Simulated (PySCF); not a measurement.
# How long does CCSD(T) take for CH4B?

CH4B has 6 atoms, and is taken here with a charge of −1 and with spin multiplicity 1. A run at the CCSD(T)/ma-def2-TZVP level (94 basis functions) took 9.3 s in PySCF, on 1 thread of an Intel Xeon Platinum 8581C (Emerald Rapids).

Neighbour distances: B–C 1.60 Å, C–H 1.10 to 1.12 Å, B–H 1.25 Å. Single points, run with PySCF 2.14.0 (with in-house routines). Settings: ma-def2-TZVP (94 functions). Each run used 1 thread of an Intel Xeon Platinum 8581C (Emerald Rapids).

| Method | Energy (hartree) | Correlation energy (hartree) | HOMO–LUMO gap (eV) | Wall time | Notes |
| --- | --- | --- | --- | --- | --- |
| HF | −64.77827 | – | 4.19 | 0.26 s | density fitting |
| M06-2X | −65.24539 | – | 2.49 | 2.8 s | density fitting |
| MP2 | −65.06472 | −0.28647 | – | 1.1 s | 2 frozen orbitals |
| CCSD(T) | −65.11106 | −0.33281 | – | 9.3 s | 2 frozen orbitals |

No ratio to HF is drawn for M06-2X, MP2 or CCSD(T), since the runs differ in settings. The highest filled level lies above zero in at least one run, where the extra charge is then held only by the finite basis. MP2 gives 86 % of the correlation energy of CCSD(T).

Each time is the wall time of a single run on a host shared with other jobs, which makes it rough. Results belong to these settings; their convergence is not shown here.
